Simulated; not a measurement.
# What PBE and CCSD(T) cost for C2H8AlBO3

C2H8AlBO3 has 15 atoms, and is taken here as neutral and with spin multiplicity 1. A run at the CCSD(T)/def2-TZVPP level finished in 21 s, on one NVIDIA H100 GPU and 2 threads of an AMD EPYC 7R13 (Zen 3).

Neighbour distances include: Al–O 1.69 Å, B–O 1.35 Å, B–C 1.58 Å, O–H 0.96 Å. Single points, computed with an electronic-structure code. Settings: def2-TZVPP. Each one ran with one NVIDIA H100 GPU and 2 threads of an AMD EPYC 7R13 (Zen 3).

| Method | Energy (hartree) | Dipole (D) | Wall time | Notes |
| --- | --- | --- | --- | --- |
| PBE-D4 | −573.84978 | 1.45 | 6.6 s | also forces |
| r²SCAN-D4 | −574.18098 | 1.59 | 8.5 s | also forces |
| B3LYP-D4 | −574.43310 | 1.62 | 8.4 s | also forces |
| PBE0-D4 | −573.89341 | 1.63 | 8.1 s | also forces |
| ωB97M-V | −574.24190 | 1.61 | 17 s | also forces |
| PBE-QIDH | −573.75900 | – | 12 s |  |
| MP2 | −573.23585 | – | 4.3 s |  |
| CCSD(T) | −573.32078 | – | 21 s |  |

No ratio to PBE-D4 is drawn for the higher levels, because of different settings or a GPU on a shared host.

Times are wall-clock times, each measured once on a shared host, where other jobs can slow it. Other jobs may have used the GPU too. The program was a development build of December 2026, and later builds may differ in speed. Unless noted, its times include a search for a lower state from other starts. Results belong to these settings; their convergence is not shown here.
